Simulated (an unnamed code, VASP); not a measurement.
# How long does r²SCAN take for B3P2?

The system is a crystal of composition B3P2. A run at the r²SCAN level (5 atoms, 10×10×6 k mesh) took 1.9 min in VASP, with 1 MPI rank on an Intel Xeon (Emerald Rapids).

Starting cell: 5 atoms, space group P-4m2, edges of 3.200, 3.200 and 6.000 Å, angles of 90°, 12.29 Å³ per atom. Relaxation of cell and atoms, computed with the unnamed code. Settings: plane waves to 420 eV with PAW; a 5×5×3 k mesh; no spin polarisation; PBE. Result: relaxed volume 12.45 Å³/atom, no gap.

Another cell: 5 atoms, space group P-4m2, edges of 3.185, 3.185 and 6.120 Å, angles of 90°, 12.42 Å³ per atom. Single point with forces and stress, computed with VASP 6.6.1. Settings: plane waves to 550 eV with PAW (B, P); a 10×10×6 k mesh; no spin polarisation. r²SCAN took 1.9 min with 1 MPI rank on an Intel Xeon (Emerald Rapids). Result: no gap, pressure −1.7 GPa, largest force 0.070 eV/Å.

The time of r²SCAN includes a first step with PBE, which took 30 s.

Each step of the r²SCAN run was launched with `mpirun -np 1 vasp_std > vasp.out`.

Each time is the wall time of a single run on a shared host, where other jobs can slow it. The unnamed code was a development build of December 2026. Results belong to these settings; their convergence is not shown here.
